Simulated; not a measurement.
# Timings for C8H18S: B3LYP and PBE0-DH

C8H18S (SMILES CC(C)(C)SC(C)(C)C) has 27 atoms, and is taken here as neutral and with spin multiplicity 3, which need not be its ground state. A run at the PBE0-DH/6-31G* level (166 basis functions) finished in 94 s, on 4 threads of an AMD EPYC 7R13 (Zen 3). Every run below took under five minutes.

Neighbour distances: C–S 1.86 Å, C–C 1.53 Å, C–H 1.09 Å. Single point with forces, computed with an electronic-structure code. Settings: def2-TZVP (393 functions); unrestricted. B3LYP-D4 took 3.3 min on 4 threads of an Arm Neoverse V2. Result: energy −713.89039 hartree, dipole 1.68 D.

Another geometry was used too. Neighbour distances: C–S 1.84 Å, C–C 1.52 to 1.53 Å, C–H 1.09 to 1.10 Å. Single point with forces, run with an electronic-structure code. Settings: 6-31G* (166 functions); unrestricted; density fitting. PBE0-DH (13 frozen orbitals) took 94 s on 4 threads of an AMD EPYC 7R13 (Zen 3). Result: energy −713.08167 hartree.

The PBE0-DH/6-31G* run was launched with `dft run in.yaml --threads 4 --pin off --events-out ev --progress --plain --max-ram 66560MiB --backend cpu`.

Each time is the wall time of a single run on a shared host, where other jobs can slow it. The times of the program are those of a development build of December 2026. Unless noted, its times include a search for a lower state from other starts. Results belong to these settings; their convergence is not shown here.
